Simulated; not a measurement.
CrSi48C47 at 5 levels of theory: results, times and hardware

The system is a supercell of composition CrSi48C47 with a charge of +1 per cell. A run at the HSE06 level (96 atoms, 1×1×1 shifted k mesh) finished in 16 min, on 7 threads of an Arm Neoverse V2.

Cell: 96 atoms, edges of 9.234, 10.663 and 10.076 Å, angles of 90°, 10.33 Å³ per atom. Single points with forces, populations and analysis of states, computed with an electronic-structure code. Settings: a 1×1×1 shifted k mesh; spin-polarised; symmetry off.

Method  Basis        Gap (eV)  Largest force (eV/Å)  Net moment (μB)  Wall time  Hardware
LDA     PAW, 420 eV  0.61      0.186                 1.00             6.1 s      1 × NVIDIA H100 + 4 threads, AMD EPYC 7R13 (Zen 3)
PBE     PAW, 420 eV  0.80      0.200                 1.00             7.3 s      1 × NVIDIA H100 + 4 threads, AMD EPYC 7R13 (Zen 3)
r²SCAN  PAW, 500 eV  1.16      0.583                 1.00             31 s       1 × NVIDIA H100 + 4 threads, AMD EPYC 7R13 (Zen 3)
HSE06   PAW, 420 eV  –         0.578                 –                16 min     7 threads, Arm Neoverse V2
PBE0    PAW, 420 eV  –         0.608                 –                66 s       1 × NVIDIA H100 + 4 threads, AMD EPYC 7R13 (Zen 3)

No ratio to PBE is drawn for r²SCAN, HSE06 or PBE0, because of different hardware or settings or searches for a lower state. At one k point in this cell, the results of HSE06 and PBE0 may be off.

The PBE0 run was launched with:
    dft run in.yaml --threads 4 --pin off --max-ram 42750MiB --runs-dir r --events-out ev --progress --plain --backend cuda --devices 0, --max-vram 37GiB

Each time is the wall time of a single run on a shared host, where other jobs can slow it. Other jobs may have used the GPU too. The times of the program are those of a development build of December 2026. With spin, its times can include a search for a lower state. Gaps lie between the cell's highest filled and lowest empty level on the k mesh. The results hold for the settings shown, and need not be converged.
